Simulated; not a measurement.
# What PBEsol and HSE06 cost for Ga31Sb32

The system is a supercell of composition Ga31Sb32 with a charge of −1 per cell. A run at the HSE06 level (63 atoms, 1×1×1 shifted k mesh) took 1.8 min, on one NVIDIA GB200 GPU and 8 threads of an Arm Neoverse V2. Every run below took under five minutes.

Cell: 63 atoms, edges of 12.227 Å, angles of 90°, 29.01 Å³ per atom. Single point with forces, populations and analysis of states, run with an electronic-structure code. Settings: plane waves to 420 eV with PAW; a 1×1×1 shifted k mesh; spin-polarised; symmetry off. HSE06 took 1.8 min on one NVIDIA GB200 GPU and 8 threads of an Arm Neoverse V2. Result: largest force 0.266 eV/Å.

At one k point in this cell, the results of HSE06 may be off.

Starting cell: 63 atoms, edges of 12.227 Å, angles of 90°, 29.01 Å³ per atom. Its atoms' positions may differ from those above. Relaxation of the atoms, run with an electronic-structure code. Further output: populations. Settings: plane waves to 420 eV with PAW; a 1×1×1 shifted k mesh; spin-polarised; symmetry off. PBEsol took 8.2 s on one NVIDIA GB200 GPU and 8 threads of an Arm Neoverse V2. Result: gap 0.08 eV, net moment 1.93 μB.

The HSE06 run was launched with `dft run in.yaml --threads 8 --pin off --max-ram 118750MiB --runs-dir r --events-out ev --progress --plain --backend cuda --devices 0, --max-vram 170GiB`.

Each time is the wall time of a single run on a shared host, where other jobs can slow it. Other jobs may have used the GPU too. The program was a development build of December 2026, and later builds may differ in speed. With spin, its times can include a search for a lower state. Gaps lie between the cell's highest filled and lowest empty level on the k mesh. The results hold for the settings shown, and need not be converged.
